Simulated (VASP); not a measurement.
FrI: results and run times by method

The system is a crystal of composition FrI. A run at the HSE06 level (2 atoms, 4×4×4 k mesh) took 6.1 min in VASP, with 1 MPI rank on an AMD EPYC (Zen 5).

Cell: 2 atoms, space group Pm-3m, edges of 4.740 Å, angles of 90°, 53.26 Å³ per atom. Single points, computed with VASP 6.6.1. Settings: no spin polarisation.

Method  Basis                   k mesh  Gap (eV)  Pressure (GPa)  Wall time  Hardware
PBE     PAW (Fr_sv, I), 500 eV  4×4×4   3.29      0.0             13 s       1 MPI rank, AMD EPYC (Zen 5)
r²SCAN  PAW (Fr_sv, I), 550 eV  6×6×6   3.97      −0.4            71 s       1 MPI rank, Intel Xeon
HSE06   PAW (Fr_sv, I), 400 eV  4×4×4   4.25      −0.3            6.1 min    1 MPI rank, AMD EPYC (Zen 5)

No ratio to PBE is drawn for r²SCAN or HSE06, since the runs differ in hardware or settings. The times of r²SCAN and HSE06 include a first step with PBE, which took 19 s and 8.5 s.

Each step of the HSE06 run was launched with:
    mpirun -np 1 vasp_std > vasp.out

Each time is the wall time of a single run on a shared host, where other jobs can slow it. Gaps are read on the k mesh, which can miss the band edges. Results belong to these settings; their convergence is not shown here.
